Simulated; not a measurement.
# What PBE and r²SCAN cost for OsTe2

The system is a crystal of composition OsTe2. A relaxation of cell and atoms at the r²SCAN level (3 atoms, 6×6×4 k mesh) finished in 2.2 min, on 1 thread of a virtual AMD Turin (Zen 5). Every run below took under five minutes.

Starting cell: 3 atoms, space group P6/mmm, edges of 4.061, 4.061 and 4.384 Å, angles of 90°, 90° and 120°, 20.87 Å³ per atom. Relaxations of cell and atoms, run with an electronic-structure code. Settings: a 6×6×4 k mesh; no spin polarisation.

| Method | Basis | Relaxed volume (Å³/atom) | Gap (eV) | Wall time | Hardware |
| --- | --- | --- | --- | --- | --- |
| PBE | PAW, 420 eV | 22.88 | none | 48 s | 1 thread, Arm Neoverse V2 |
| r²SCAN | PAW, 500 eV | 22.63 | none | 2.2 min | 1 thread, virtual AMD Turin (Zen 5) |

No cost ratio is given, since the runs differ in hardware and settings.

The r²SCAN run was launched with `dft run input.yaml --threads 1 --pin off --max-ram 3072MiB --backend cpu --events-out ev --progress --plain --runs-dir out`.

Each time is the wall time of a single run on a shared host, where other jobs can slow it. The program was a development build of December 2026, and later builds may differ in speed. Results belong to these settings; their convergence is not shown here.
